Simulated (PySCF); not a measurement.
# C4H9FS: results and run times by method

C4H9FS (SMILES CCSC(C)F) has 15 atoms, and is taken here as neutral and with spin multiplicity 1. An NMR calculation at the PBE0/pcSseg-1 level (154 basis functions) took 19 s in PySCF, on 1 thread of an Arm Neoverse V1.

Neighbour distances: C–S 1.83 Å, C–F 1.38 Å, C–C 1.51 to 1.52 Å, C–H 1.09 to 1.10 Å. NMR calculations with field gradients, computed with PySCF 2.14.0 (with in-house routines). Settings: pcSseg-1 (154 functions); density fitting.
- KT2 (continuum solvent, chloroform): 27 s on 1 thread of an Arm Neoverse V2; mean C shielding 136.1 ppm, mean H shielding 29.17 ppm, HOMO–LUMO gap 5.54 eV
- PBE0: 19 s on 1 thread of an Arm Neoverse V1; mean C shielding 138.9 ppm, mean H shielding 29.42 ppm, HOMO–LUMO gap 7.68 eV

No cost ratio is given, since the runs differ in hardware and settings.

Times are wall-clock times, each measured once on a shared host, where other jobs can slow it. Results belong to these settings; their convergence is not shown here.
